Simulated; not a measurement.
# How long does r²SCAN take for MgHOCl?

MgHOCl has 4 atoms, and is taken here as neutral and with spin multiplicity 1. A run at the r²SCAN-D4/def2-SVP level (55 basis functions) took 0.97 s, on 2 threads of an Arm Neoverse V1.

Neighbour distances: Mg–Cl 2.66 Å, Mg–O 1.65 Å, Cl–H 1.28 Å. Single points, computed with an electronic-structure code. Each one ran with 2 threads of an Arm Neoverse V1.

| Method | Basis | Energy (hartree) | HOMO–LUMO gap (eV) | Wall time | Notes |
| --- | --- | --- | --- | --- | --- |
| r²SCAN-D4 | def2-SVP (55 functions) | −735.64576 | 1.12 | 0.97 s | no search from other starts |
| HF | STO-3G (24 functions) | −725.90097 | – | 0.10 s |  |

No cost ratio is given, since the runs differ in settings.

The r²SCAN-D4/def2-SVP run was launched with `dft run input.yaml --threads 2 --pin off --max-ram 5220MiB --events-out events.jsonl --progress --plain --runs-dir runs`.

Each time is the wall time of a single run on a shared host, where other jobs can slow it. The times of the program are those of a development build of December 2026. Unless noted, its times include a search for a lower state from other starts. Results belong to these settings; their convergence is not shown here.
